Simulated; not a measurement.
# Ti24O48F at 4 levels of theory: results, times and hardware

The system is a supercell of composition Ti24O48F with a charge of −1 per cell. A run at the HSE06 level (73 atoms, 1×1×1 k mesh) took 25 s, on one NVIDIA H100 GPU and 4 threads of an AMD EPYC 7R13 (Zen 3). Every run below took under a minute.

Cell: 73 atoms, edges of 9.183, 9.183 and 8.817 Å, angles of 90°, 10.18 Å³ per atom. Single points with forces, populations and analysis of states, run with an electronic-structure code. Settings: no spin polarisation. Each run used one NVIDIA H100 GPU and 4 threads of an AMD EPYC 7R13 (Zen 3).
- PBE (plane waves to 420 eV with PAW; 1×1×1 shifted mesh; symmetry off): 4.7 s; gap 2.35 eV, largest force 0.169 eV/Å
- PBEsol (plane waves to 420 eV with PAW; 1×1×1 mesh): 2.9 s; gap 1.93 eV, largest force 0.204 eV/Å
- r²SCAN (plane waves to 500 eV with PAW; 1×1×1 shifted mesh; symmetry off): 5.3 s; gap 2.69 eV, largest force 0.119 eV/Å
- HSE06 (plane waves to 420 eV with PAW; 1×1×1 mesh): 25 s; gap 3.49 eV, largest force 0.332 eV/Å

No ratio to PBE is drawn for r²SCAN or HSE06, since the runs differ in settings. The gap is 1.56 eV wider with HSE06 than with PBEsol.

The HSE06 run was launched with `dft run in.yaml --threads 4 --pin off --max-ram 38950MiB --runs-dir r --events-out ev --progress --plain --backend cuda --devices 0, --max-vram 37GiB`.

Each time is the wall time of a single run on a host shared with other jobs, which makes it rough. Other jobs may have used the GPU too. The times of the program are those of a development build of December 2026. Gaps lie between the cell's highest filled and lowest empty level on the k mesh. The 1×1×1 mesh is coarse, and a denser one would cost more. Results belong to these settings; their convergence is not shown here.
